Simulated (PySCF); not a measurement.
# The cost of calculations on C6H11B

C6H11B (SMILES C=CC=CB(C)C) has 18 atoms, and is taken here as neutral and with spin multiplicity 1. An NMR calculation at the PBE0/pcSseg-1 level (174 basis functions) finished in 37 s in PySCF, on 1 thread of an Arm Neoverse N1.

Neighbour distances: C–C 1.34 to 1.45 Å, B–C 1.56 to 1.58 Å, C–H 1.09 to 1.11 Å. NMR calculations, computed with PySCF 2.14.0 (with in-house routines). Settings: pcSseg-1 (174 functions); density fitting. Each run used 1 thread of an Arm Neoverse N1.
- PBE0 (also field gradients): 37 s; mean C shielding 82.0 ppm, mean H shielding 27.83 ppm, HOMO–LUMO gap 5.13 eV
- WP04: 35 s; mean C shielding 72.4 ppm, mean H shielding 28.38 ppm, HOMO–LUMO gap 4.25 eV

No cost ratio is given, since the runs differ in settings.

Times are wall-clock times, each measured once on a host shared with other jobs, which makes it rough. The results hold for the settings shown, and need not be converged.
